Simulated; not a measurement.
Timings for CH6AlGa: SVWN5 and PBE0

CH6AlGa has 9 atoms, and is taken here with a charge of −1 and with spin multiplicity 2. A run at the PBE0/def2-TZVPD level (188 basis functions) finished in 9.6 s, on 2 threads of an Arm Neoverse V1.

Neighbour distances: Ga–Al 2.53 Å, Al–C 1.96 Å, Al–H 1.70 Å, C–H 1.11 Å. Single point, run with an electronic-structure code. Settings: def2-TZVPD (188 functions); unrestricted; no search from other starts. PBE0 took 9.6 s on 2 threads of an Arm Neoverse V1. Result: energy −2208.58590 hartree.

Another geometry was used too. Neighbour distances: Ga–Al 2.51 Å, Al–C 1.95 Å, Al–H 1.68 Å, C–H 1.09 Å. Single point, computed with an electronic-structure code. Settings: def2-TZVPD (188 functions); restricted open-shell. SVWN5 took 19 s on 2 threads of an Arm Neoverse V1. Result: energy −2204.54046 hartree.

The PBE0 run was launched with:
    dft run input.yaml --threads 2 --pin off --max-ram 4350MiB --events-out events.jsonl --progress --plain --runs-dir runs

Times are wall-clock times, each measured once on a host shared with other jobs, which makes it rough. The times of the program are those of a development build of December 2026. Unless noted, its times include a search for a lower state from other starts. Results belong to these settings; their convergence is not shown here.
